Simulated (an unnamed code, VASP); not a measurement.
# Tl3GaF6: PBEsol and r²SCAN

The system is a crystal of composition Tl3GaF6. A relaxation of cell and atoms at the r²SCAN+rVV10 level (10 atoms, 6×6×6 k mesh) finished in 38 s in the unnamed code, on 4 threads of an Intel Xeon 6975P-C (Granite Rapids).

Starting cell: 10 atoms, space group I4/mmm, edges of 6.442 Å, angles of 120.6°, 120.6° and 88.9°, 18.72 Å³ per atom. Relaxation of cell and atoms, computed with the unnamed code. Further output: fields on a grid. Settings: plane waves to 500 eV with PAW; a 6×6×6 k mesh; no spin polarisation. r²SCAN+rVV10 took 38 s on 4 threads of an Intel Xeon 6975P-C (Granite Rapids). Result: relaxed volume 18.09 Å³/atom, gap 3.27 eV.

The cell is the same as at the start above. Single point with forces, stress and fields on a grid, run with VASP 6.6.1. Settings: plane waves to 600 eV with PAW (F, Ga_d, Tl_d); a 6×6×6 k mesh; no spin polarisation; PBEsol. Result: gap 3.03 eV, pressure 0.0 GPa, largest force 0.075 eV/Å.

The r²SCAN+rVV10 run was launched with `dft run input.yaml --threads 4 --pin off --max-ram 4608MiB --backend cpu --events-out ev --progress --plain --runs-dir out`.

Times are wall-clock times, each measured once on a shared host, where other jobs can slow it. The times of the unnamed code are those of a development build of December 2026. Gaps are read on the k mesh, which can miss the band edges. Results belong to these settings; their convergence is not shown here.
